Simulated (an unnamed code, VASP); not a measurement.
# LaPd3 at 3 levels of theory: results, times and hardware

The system is a crystal of composition LaPd3. A run at the HSE06 level (8 atoms, 2×2×3 k mesh) finished in VASP, with 1 MPI rank on an AMD EPYC 9R14 (Zen 4).

Cell: 8 atoms, space group P6_3/mmc, edges of 6.058, 6.058 and 4.830 Å, angles of 90°, 90° and 120°, 19.19 Å³ per atom. Single points with forces and stress, run with the unnamed code. Settings: a 6×6×6 k mesh; no spin polarisation. Each one ran with 1 thread of an Intel Xeon at 2.7 GHz.
- PBE (plane waves to 420 eV with PAW; also bands on a path, DOS, Bader charges and populations): 2.6 min; no gap, pressure 0.0 GPa, largest force 0.001 eV/Å
- r²SCAN (plane waves to 500 eV with PAW): 50 s; no gap, pressure −2.2 GPa, largest force 0.090 eV/Å

No cost ratio is given, since the runs differ in settings.

Another cell: 8 atoms, space group P6_3/mmc, edges of 6.116, 6.116 and 4.876 Å, angles of 90°, 90° and 60°, 19.75 Å³ per atom. Single point with forces and stress, computed with VASP 6.6.1. Settings: plane waves to 400 eV with PAW (La, Pd); a 2×2×3 k mesh; no spin polarisation; HSE06 with 1 MPI rank on an AMD EPYC 9R14 (Zen 4). Result: no gap, pressure −3.6 GPa, largest force 0.662 eV/Å.

The forces show that the atoms are well away from equilibrium.

Each step of the HSE06 run was launched with `mpirun -np 1 vasp_std > vasp.out`.

Times are wall-clock times, each measured once on a shared host, where other jobs can slow it. The times of the unnamed code are those of a development build of December 2026. The 2×2×3 mesh is coarse, and a denser one would cost more. Results belong to these settings; their convergence is not shown here.
